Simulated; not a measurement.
# The cost of calculations on C5H12

C5H12 has 17 atoms, and is taken here with a charge of −1 and with spin multiplicity 2. A run at the B2PLYP/def2-TZVPPD level finished in 26 s, on 8 threads of an Arm Neoverse V2.

Neighbour distances: C–C 1.53 Å, C–H 1.10 Å. Single points, run with an electronic-structure code. Settings: def2-TZVPPD; unrestricted. Each run used 8 threads of an Arm Neoverse V2.

| Method | Energy (hartree) | Wall time | Notes |
| --- | --- | --- | --- |
| LDA | −195.91077 | 6.6 s |  |
| PBE-D4 | −197.53035 | 14 s |  |
| r²SCAN-D4 | −197.67840 | 25 s |  |
| B3LYP-D4 | −197.84309 | 18 s |  |
| PBE0-D4 | −197.56640 | 17 s |  |
| ωB97M-V | −197.66818 | 77 s |  |
| B2PLYP | −197.60432 | 26 s | 5 frozen orbitals |

No ratio to PBE-D4 is drawn for the higher levels, because of searches for a lower state.

The B2PLYP run was launched with `dft run input.yaml --threads 8 --pin off --max-ram 22528MiB --backend cpu --events-out ev --progress --plain --runs-dir out`.

Each time is the wall time of a single run on a host shared with other jobs, which makes it rough. The times of the program are those of a development build of December 2026. Unless noted, its times include a search for a lower state from other starts. Results belong to these settings; their convergence is not shown here.
